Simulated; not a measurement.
GaBGeSiH4: results and run times by method

GaBGeSiH4 has 8 atoms, and is taken here as neutral and with spin multiplicity 1. A run at the r²SCAN-D4/def2-SVP level (116 basis functions) took 1.4 s, on 2 threads of an Intel Xeon 6975P-C (Granite Rapids). Every run below took under ten seconds.

Neighbour distances include: Ga–Ge 2.50 Å, Ge–Si 2.27 Å, Ga–Si 2.80 Å, B–Si 1.90 Å. Single points, computed with an electronic-structure code. Each one ran with 2 threads of an Intel Xeon 6975P-C (Granite Rapids).

Method     Basis                     Energy (hartree)  HOMO–LUMO gap (eV)  Wall time  Notes
r²SCAN-D4  def2-SVP (116 functions)  −4317.84527       1.85                1.4 s      no search from other starts
HF         STO-3G (54 functions)     −4264.78094       –                   0.74 s

No ratio is drawn from the two times, since the runs differ in settings.

The r²SCAN-D4/def2-SVP run was launched with:
    dft run input.yaml --threads 2 --pin off --max-ram 4350MiB --events-out events.jsonl --progress --plain --runs-dir runs

Times are wall-clock times, each measured once on a shared host, where other jobs can slow it. The program was a development build of December 2026, and later builds may differ in speed. Unless noted, its times include a search for a lower state from other starts. Results belong to these settings; their convergence is not shown here.
